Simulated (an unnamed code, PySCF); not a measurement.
C4H5F: results and run times by method

C4H5F (SMILES CC1C=C1F) has 10 atoms, and is taken here as neutral and with spin multiplicity 1. A run at the CCSD(T)/def2-TZVPP level (225 basis functions) finished in 2.5 min in the unnamed code, on 2 threads of an Arm Neoverse V1.

Neighbour distances: C–F 1.31 Å, C–C 1.28 to 1.55 Å, C–H 1.07 to 1.09 Å. Single points, computed with the unnamed code. Each one ran with 2 threads of an Arm Neoverse V1.

Method        Basis                       Energy (hartree)  Correlation energy (hartree)  HOMO–LUMO gap (eV)  Dipole (D)  Wall time  Notes
LDA           def2-TZVPP (225 functions)  −253.18824        –                             5.38                –           1.6 s
revPBE-D4     def2-TZVPP (225 functions)  −255.21831        –                             5.53                –           2.8 s
B97M-V        def2-TZVPP (225 functions)  −255.24077        –                             6.10                –           11 s
r²SCAN-D4     def2-TZVPP (225 functions)  −255.13427        –                             5.96                1.10        6.5 s      also forces
CAM-B3LYP-D4  def2-TZVPP (225 functions)  −255.16197        –                             10.25               –           3.9 s
HSE06-D4      def2-TZVPP (225 functions)  −254.97753        –                             6.96                –           3.7 s
PBE0-D4       def2-TZVPP (225 functions)  −254.99120        –                             7.75                –           3.2 s
B2PLYP        def2-TZVPP (225 functions)  −255.07221        –                             –                   –           7.0 s      5 frozen orbitals
MP2           def2-QZVPP (435 functions)  −254.78259        −0.96411                      –                   –           27 s       5 frozen orbitals
RPA@PBE       def2-TZVPP (225 functions)  −255.18432        −1.42723                      –                   –           7.0 s      5 frozen orbitals
CCSD(T)       def2-TZVPP (225 functions)  −254.77216        −0.96486                      –                   –           2.5 min    5 frozen orbitals

At the same numerical settings on the same kind of machine, B2PLYP/def2-TZVPP took about 4.2 times as long as LDA/def2-TZVPP, RPA@PBE/def2-TZVPP about 4.2 times and CCSD(T)/def2-TZVPP about 92 times. No ratio to LDA/def2-TZVPP is drawn for r²SCAN-D4/def2-TZVPP or MP2/def2-QZVPP, since the runs differ in settings.

Another geometry was used too. Neighbour distances: C–F 1.31 Å, C–C 1.29 to 1.55 Å, C–H 1.09 to 1.11 Å. NMR calculations, run with PySCF 2.14.0 (with in-house routines). Settings: pcSseg-2 (250 functions); density fitting. Hardware for each run: 1 thread of an Arm Neoverse V2.

Method  Mean C shielding (ppm)  Mean H shielding (ppm)  HOMO–LUMO gap (eV)
PBE     103.0                   28.88                   5.36
B3LYP   102.6                   29.04                   7.11

The CCSD(T)/def2-TZVPP run was launched with:
    dft run in.yaml --threads 2 --pin off --events-out ev --progress --plain --max-ram 4352MiB

Each time is the wall time of a single run on a shared host, where other jobs can slow it. The unnamed code was a development build of December 2026, and later builds may differ in speed. Unless noted, its times include a search for a lower state from other starts. The results hold for the settings shown, and need not be converged.
